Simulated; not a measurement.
CuSiHOF2: results and run times by method

CuSiHOF2 (SMILES O[Si](F)(F)[Cu]) has 6 atoms, and is taken here as neutral and with spin multiplicity 3, which need not be its ground state. A run at the PBE0/def2-TZVPD level (220 basis functions) took 67 s, on 1 thread of an Arm Neoverse V1. Every run below took under five minutes.

Neighbour distances: Cu–Si 2.19 Å, Si–F 1.63 Å, Si–O 1.66 Å, O–H 0.97 Å. Single point, computed with an electronic-structure code. Settings: def2-TZVPD (220 functions); unrestricted. PBE0 took 67 s on 1 thread of an Arm Neoverse V1. Result: energy −2205.11459 hartree.

Another geometry was used too. Neighbour distances: Cu–Si 2.22 Å, Si–F 1.64 Å, Si–O 1.63 Å, O–H 0.96 Å. Single point, computed with an electronic-structure code. Settings: def2-SVP (96 functions); unrestricted; no search from other starts. r²SCAN-D4 took 8.4 s on 1 thread of an Arm Neoverse V1. Result: energy −2204.88223 hartree.

The PBE0/def2-TZVPD run was launched with:
    dft run input.yaml --threads 1 --pin off --max-ram 2610MiB --events-out events.jsonl --progress --plain --runs-dir runs

Each time is the wall time of a single run on a host shared with other jobs, which makes it rough. The program was a development build of December 2026, and later builds may differ in speed. Unless noted, its times include a search for a lower state from other starts. Results belong to these settings; their convergence is not shown here.
